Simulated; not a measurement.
# Timings for ZrAs: LDA, r²SCAN and more

The system is a crystal of composition ZrAs. A run at the r²SCAN level (2 atoms, 10×10×10 k mesh) finished in 8.1 s, on 2 threads of an Arm Neoverse V2. Every run below took under a minute.

Cell: 2 atoms, space group P-6m2, edges of 3.685, 3.685 and 3.536 Å, angles of 90°, 90° and 120°, 20.79 Å³ per atom. Single points with forces, stress and populations, run with an electronic-structure code. Settings: a 10×10×10 k mesh; no spin polarisation. Hardware for each run: 2 threads of an Arm Neoverse V2.
- LDA (plane waves to 420 eV with PAW): 3.0 s; no gap, pressure −6.7 GPa
- PBEsol (plane waves to 420 eV with PAW): 3.1 s; no gap, pressure −4.1 GPa
- r²SCAN (plane waves to 500 eV with PAW; also fields on a grid): 8.1 s; no gap, pressure −0.5 GPa

No ratio to LDA is drawn for r²SCAN, since the runs differ in settings.

Starting cell: 2 atoms, space group P-6m2, edges of 3.675, 3.675 and 3.553 Å, angles of 90°, 90° and 120°, 20.77 Å³ per atom. Relaxation at fixed volume, computed with an electronic-structure code. Settings: plane waves to 500 eV with PAW; a 10×10×10 k mesh; no spin polarisation. r²SCAN took 27 s on 2 threads of an Arm Neoverse V2. Result: no gap.

The r²SCAN (single point) run was launched with `dft run input.yaml --threads 2 --pin off --max-ram 2662MiB --backend cpu --events-out ev --progress --plain --runs-dir out`.

Times are wall-clock times, each measured once on a shared host, where other jobs can slow it. The program was a development build of December 2026, and later builds may differ in speed. Results belong to these settings; their convergence is not shown here.
